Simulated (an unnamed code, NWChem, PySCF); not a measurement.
# CH6F2Si2: results and run times by method

CH6F2Si2 (SMILES C[SiH](F)[SiH2]F) has 11 atoms, and is taken here as neutral and with spin multiplicity 1. A run at the CCSD(T)/def2-TZVPP level (261 basis functions) finished in 2.7 min in the unnamed code, on 4 threads of an Arm Neoverse V1.

Neighbour distances include: Si–Si 2.36 Å, Si–F 1.61 Å, Si–C 1.86 Å, Si–H 1.49 Å. Single points, computed with the unnamed code. Hardware for each run: 4 threads of an Arm Neoverse V1.

| Method | Basis | Energy (hartree) | Correlation energy (hartree) | HOMO–LUMO gap (eV) | Dipole (D) | Wall time | Notes |
| --- | --- | --- | --- | --- | --- | --- | --- |
| LDA | def2-TZVPP (261 functions) | −816.64525 | – | 4.84 | – | 1.3 s |  |
| BLYP-D4 | def2-TZVPP (261 functions) | −820.61044 | – | 5.09 | – | 1.9 s |  |
| B97M-V | def2-TZVPP (261 functions) | −820.42540 | – | 5.52 | – | 9.0 s |  |
| r²SCAN-D4 | def2-TZVPP (261 functions) | −820.48554 | – | 5.62 | 1.02 | 4.8 s | also forces |
| HSE06-D4 | def2-TZVPP (261 functions) | −820.13820 | – | 6.36 | – | 3.4 s |  |
| PBE0-D4 | def2-TZVPP (261 functions) | −820.16276 | – | 7.13 | – | 2.9 s |  |
| r²SCAN0-D4 | def2-TZVPP (261 functions) | −820.44983 | – | 7.50 | – | 4.5 s |  |
| PBE-QIDH | def2-TZVPP (261 functions) | −819.96133 | – | – | – | 5.5 s | 13 frozen orbitals |
| MP2 | def2-QZVPP (491 functions) | −819.39932 | −0.99731 | – | – | 20 s | 13 frozen orbitals |
| RPA@PBE | def2-TZVPP (261 functions) | −819.81094 | −1.50851 | – | – | 5.5 s | 13 frozen orbitals |
| CCSD(T) | def2-TZVPP (261 functions) | −819.36436 | −0.99249 | – | – | 2.7 min | 13 frozen orbitals |

With matching settings and hardware, PBE-QIDH/def2-TZVPP took about 4.2 times as long as LDA/def2-TZVPP, RPA@PBE/def2-TZVPP about 4.2 times and CCSD(T)/def2-TZVPP about 120 times. No ratio to LDA/def2-TZVPP is drawn for r²SCAN-D4/def2-TZVPP or MP2/def2-QZVPP, since the runs differ in settings.

Another geometry was used too. Neighbour distances include: Si–Si 2.36 Å, Si–F 1.61 Å, Si–C 1.86 Å, Si–H 1.49 Å. No bond of normal length joins CH5F2Si2 and H, which come within 2.68 Å. The geometry need not be a minimum. Single points, computed with PySCF 2.14.0. Settings: def2-SVP (108 functions). Hardware for each run: 1 thread of an Intel Xeon Platinum 8259CL (Cascade Lake).

| Method | Energy (hartree) | Correlation energy (hartree) | HOMO–LUMO gap (eV) | Dipole (D) | Notes |
| --- | --- | --- | --- | --- | --- |
| PBE | −819.46288 | – | 2.64 | 3.14 |  |
| r²SCAN | −819.84958 | – | 2.93 | 3.20 |  |
| PBE0 | −819.52312 | – | 4.31 | 3.15 |  |
| B2PLYP | −819.55288 | – | – | – | 13 frozen orbitals |
| CCSD(T) | −818.50950 | −0.79951 | – | – | 13 frozen orbitals |

Another geometry was used too. Neighbour distances include: Si–Si 2.35 Å, Si–F 1.61 Å, Si–C 1.86 Å, Si–H 1.49 Å. Single points, computed with NWChem 7.3.0.

| Method | Basis | Energy (hartree) | Correlation energy (hartree) | Dipole (D) | Hardware | Notes |
| --- | --- | --- | --- | --- | --- | --- |
| HF | 3-21G (65 functions) | −813.85199 | – | – | 1 thread, Intel Xeon Platinum 8375C (Ice Lake) | also forces |
| B3LYP | 6-31G* (95 functions) | −820.50556 | – | 1.90 | 1 thread, AMD EPYC 9R45 (Zen 5) | Cartesian functions; also forces |
| B2PLYP | pcseg-1 (108 functions) | −819.96155 | – | – | 1 thread, Intel Xeon Platinum 8375C (Ice Lake) | 13 frozen orbitals |
| CCSD(T) | 3-21G (65 functions) | −814.32619 | −0.47420 | – | 1 thread, AMD EPYC 9R45 (Zen 5) | 13 frozen orbitals |

No ratio to HF/3-21G is drawn for B3LYP/6-31G*, B2PLYP/pcseg-1 or CCSD(T)/3-21G, since the runs differ in hardware or settings.

The CCSD(T)/def2-TZVPP run was launched with `dft run in.yaml --threads 4 --pin off --events-out ev --progress --plain --max-ram 10444MiB`.

Times are wall-clock times, each measured once on a host shared with other jobs, which makes it rough. The times of the unnamed code are those of a development build of December 2026. Unless noted, its times include a search for a lower state from other starts. Results belong to these settings; their convergence is not shown here.
